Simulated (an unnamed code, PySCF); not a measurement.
# The cost of calculations on C4H5B

C4H5B (SMILES BC#CC=C) has 10 atoms, and is taken here as neutral and with spin multiplicity 1. An NMR calculation at the B3LYP/pcSseg-2 level (250 basis functions) finished in 15 s in PySCF, on 1 thread of an Arm Neoverse V2.

Neighbour distances: C–C 1.23 to 1.42 Å, B–C 1.50 Å, C–H 1.09 to 1.10 Å, B–H 1.21 Å. NMR calculations, run with PySCF 2.14.0 (with in-house routines). Settings: pcSseg-2 (250 functions); density fitting.

| Method | Mean C shielding (ppm) | Mean H shielding (ppm) | HOMO–LUMO gap (eV) | Wall time | Hardware |
| --- | --- | --- | --- | --- | --- |
| LDA | 33.0 | 23.91 | 2.84 | 20 s | 1 thread, Arm Neoverse V2 |
| PBE | 40.0 | 24.54 | 2.97 | 23 s | 1 thread, Arm Neoverse V2 |
| B3LYP | 42.2 | 24.95 | 4.65 | 15 s | 1 thread, Arm Neoverse V2 |
| PBE0 | 46.6 | 24.68 | 5.04 | 19 s | 1 thread, Arm Neoverse V1 |

On like hardware and at like settings, B3LYP took about 0.65 times as long as PBE. A ratio under one can come from fewer iterations or a quieter host. No ratio to PBE is drawn for PBE0, since the runs differ in hardware.

Another geometry was used too. Neighbour distances: C–C 1.21 to 1.41 Å, B–C 1.49 Å, C–H 1.08 Å, B–H 1.17 Å. Single point, computed with the unnamed code. Settings: def2-SVP (95 functions); no search from other starts. r²SCAN-D4 result: energy −179.92901 hartree.

The r²SCAN-D4/def2-SVP run was launched with `dft run input.yaml --threads 2 --pin off --max-ram 4350MiB --events-out events.jsonl --progress --plain --runs-dir runs`.

Each time is the wall time of a single run on a shared host, where other jobs can slow it. The results hold for the settings shown, and need not be converged.
